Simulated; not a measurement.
The cost of calculations on C3H5NO

C3H5NO (SMILES OC1=NCC1) has 10 atoms, and is taken here as neutral and with spin multiplicity 1. A run at the CCSD(T)/def2-TZVPP level (225 basis functions) needed 43 s, on 4 threads of an Intel Xeon Platinum 8375C (Ice Lake). Every run below took under a minute.

Neighbour distances include: C–O 1.33 Å, C–N 1.28 to 1.49 Å, C–C 1.49 to 1.55 Å, O–H 0.97 Å. Single points, run with an electronic-structure code. Hardware for each run: 4 threads of an Intel Xeon Platinum 8375C (Ice Lake).

Method     Basis                       Energy (hartree)  Correlation energy (hartree)  HOMO–LUMO gap (eV)  Dipole (D)  Wall time  Notes
LDA        def2-TZVPP (225 functions)  −245.30349        –                             5.70                –           0.90 s
BLYP-D4    def2-TZVPP (225 functions)  −247.29449        –                             5.80                –           1.4 s
B97M-V     def2-TZVPP (225 functions)  −247.33308        –                             6.55                –           4.2 s
r²SCAN-D4  def2-TZVPP (225 functions)  −247.22494        –                             6.34                1.27        2.8 s      also forces
HSE06-D4   def2-TZVPP (225 functions)  −247.07236        –                             7.54                –           1.8 s
PBE0-D4    def2-TZVPP (225 functions)  −247.08552        –                             8.34                –           1.6 s
ωB97X-V    def2-TZVPP (225 functions)  −247.28659        –                             12.99               –           3.9 s
B2PLYP     def2-TZVPP (225 functions)  −247.16391        –                             –                   –           3.3 s      5 frozen orbitals
MP2        def2-QZVPP (435 functions)  −246.88106        −0.98774                      –                   –           12 s       5 frozen orbitals
RPA@PBE    def2-TZVPP (225 functions)  −247.28592        −1.45644                      –                   –           3.1 s      5 frozen orbitals
CCSD(T)    def2-TZVPP (225 functions)  −246.87072        −0.98851                      –                   –           43 s       5 frozen orbitals

With matching settings and hardware, B2PLYP/def2-TZVPP took about 2.2 times as long as BLYP-D4/def2-TZVPP, RPA@PBE/def2-TZVPP about 2.1 times and CCSD(T)/def2-TZVPP about 30 times. No ratio to BLYP-D4/def2-TZVPP is drawn for r²SCAN-D4/def2-TZVPP or MP2/def2-QZVPP, since the runs differ in settings.

The CCSD(T)/def2-TZVPP run was launched with:
    dft run in.yaml --threads 4 --pin off --events-out ev --progress --plain --max-ram 10444MiB

Each time is the wall time of a single run on a host shared with other jobs, which makes it rough. The program was a development build of December 2026, and later builds may differ in speed. Unless noted, its times include a search for a lower state from other starts. Results belong to these settings; their convergence is not shown here.
